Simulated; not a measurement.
# The cost of calculations on C2H8BeGe

C2H8BeGe has 12 atoms, and is taken here as neutral and with spin multiplicity 1. A run at the r²SCAN-D4/def2-SVP level (109 basis functions) needed 2.1 s, on 2 threads of an Arm Neoverse V1. Every run below took under ten seconds.

Neighbour distances include: Ge–C 1.75 Å, Be–Ge 2.42 Å, Ge–H 1.52 Å, C–H 1.08 to 1.09 Å. No bond of normal length joins CH4 and CH4BeGe, which come within 2.32 Å. Single points, computed with an electronic-structure code. Each run used 2 threads of an Arm Neoverse V1.
- r²SCAN-D4 (def2-SVP, 109 functions; no search from other starts): 2.1 s; energy −2172.16463 hartree
- HF (STO-3G, 41 functions): 0.26 s; energy −2145.42927 hartree

No cost ratio is given, since the runs differ in settings.

The r²SCAN-D4/def2-SVP run was launched with `dft run input.yaml --threads 2 --pin off --max-ram 4350MiB --events-out events.jsonl --progress --plain --runs-dir runs`.

Times are wall-clock times, each measured once on a host shared with other jobs, which makes it rough. The times of the program are those of a development build of December 2026. Unless noted, its times include a search for a lower state from other starts. The results hold for the settings shown, and need not be converged.
